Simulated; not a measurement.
What r²SCAN and CCSD(T) cost for C2HBSn

C2HBSn (SMILES B1[C]2=[Sn]=[C]12) has 5 atoms, and is taken here as neutral and with spin multiplicity 1. A run at the CCSD(T)/def2-TZVPP level (157 basis functions) needed 68 s, on 1 thread of an Arm Neoverse V2. Every run below took under five minutes.

Neighbour distances: Sn–C 2.16 Å, C–C 1.43 Å, B–C 1.49 Å, B–H 1.19 Å. Single points, computed with an electronic-structure code. Settings: core potential. Each run used 1 thread of an Arm Neoverse V2.

Method   Basis                       Energy (hartree)  Correlation energy (hartree)  HOMO–LUMO gap (eV)  Dipole (D)  Wall time  Notes
PBE0     def2-TZVPD (176 functions)  −315.75248        –                             3.57                3.15        7.2 s      also forces
CCSD(T)  def2-TZVPP (157 functions)  −314.99335        −0.72667                      –                   –           68 s       7 frozen orbitals

No ratio is drawn from the two times, since the runs differ in settings.

Another geometry was used too. Neighbour distances: Sn–C 2.15 Å, C–C 1.47 Å, B–C 1.49 Å, B–H 1.15 Å. Single point, computed with an electronic-structure code. Settings: def2-SVP (73 functions); no search from other starts; core potential. r²SCAN-D4 took 2.0 s on 1 thread of an Arm Neoverse V2. Result: energy −315.77185 hartree.

The CCSD(T)/def2-TZVPP run was launched with:
    dft run input.yaml --threads 1 --pin off --max-ram 2610MiB --events-out events.jsonl --progress --plain --runs-dir runs

Each time is the wall time of a single run on a shared host, where other jobs can slow it. The program was a development build of December 2026, and later builds may differ in speed. Unless noted, its times include a search for a lower state from other starts. Results belong to these settings; their convergence is not shown here.
